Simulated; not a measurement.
# C28H16Se7: results and run times by method

C28H16Se7 (SMILES c1c[se]c(-c2ccc(-c3ccc(-c4ccc(-c5ccc(-c6ccc(-c7ccc[se]7)[se]6)[se]5)[se]4)[se]3)[se]2)c1) has 51 atoms, and is taken here as neutral and with spin multiplicity 3, which need not be its ground state. A run at the PBE0-D4/def2-SVP level (696 basis functions) needed 68 s, on one NVIDIA H100 GPU and 5 threads of an AMD EPYC 7R13 (Zen 3). Every run below took under five minutes.

Neighbour distances: C–Se 1.87 to 1.90 Å, C–C 1.38 to 1.44 Å, C–H 1.10 Å. Single points, run with an electronic-structure code. Settings: def2-SVP (696 functions); unrestricted; no search from other starts; density fitting. Hardware for each run: one NVIDIA H100 GPU and 5 threads of an AMD EPYC 7R13 (Zen 3).

| Method | Energy (hartree) | Wall time | Notes |
| --- | --- | --- | --- |
| PBE-D4 | −17880.83431 | 52 s | started from an earlier run |
| PBE0-D4 | −17881.39644 | 68 s |  |

No ratio is drawn from the two times, since the runs differ in settings. A busy host probably lengthened the run of PBE-D4.

The PBE0-D4 run was launched with `dft run in.yaml --threads 5 --pin off --events-out ev --progress --plain --max-ram 66560MiB --backend cuda --devices 0, --max-vram 37GiB`.

Times are wall-clock times, each measured once on a host shared with other jobs, which makes it rough. Other jobs may have used the GPU too. The times of the program are those of a development build of December 2026. Results belong to these settings; their convergence is not shown here.
